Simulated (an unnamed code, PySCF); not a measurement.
# How long does PBE0 take for C4H6BCl2N?

C4H6BCl2N (SMILES CC(C)(C#N)B(Cl)Cl) has 14 atoms, and is taken here as neutral and with spin multiplicity 1. An NMR calculation at the PBE0/pcSseg-1 level (180 basis functions) finished in 49 s in PySCF, on 1 thread of an Arm Neoverse N1.

Neighbour distances include: B–Cl 1.71 Å, C–N 1.14 Å, C–C 1.45 to 1.55 Å, B–C 1.62 Å. Single points, run with the unnamed code. Hardware for each run: 4 threads of an Arm Neoverse V1.
- r²SCAN-D4 (def2-SVP, 150 functions; no search from other starts): energy −1155.45464 hartree
- HF (STO-3G, 54 functions): energy −1140.46973 hartree

Another geometry was used too. Neighbour distances include: B–Cl 1.71 Å, C–N 1.14 Å, C–C 1.45 to 1.54 Å, B–C 1.62 Å. NMR calculation with field gradients, computed with PySCF 2.14.0 (with in-house routines). Settings: pcSseg-1 (180 functions); density fitting. PBE0 took 49 s on 1 thread of an Arm Neoverse N1. Result: mean C shielding 134.7 ppm, mean H shielding 30.15 ppm, HOMO–LUMO gap 7.09 eV.

The r²SCAN-D4/def2-SVP run was launched with `dft run input.yaml --threads 4 --pin off --max-ram 7830MiB --events-out events.jsonl --progress --plain --runs-dir runs`.

Times are wall-clock times, each measured once on a shared host, where other jobs can slow it. The unnamed code was a development build of December 2026. Results belong to these settings; their convergence is not shown here.
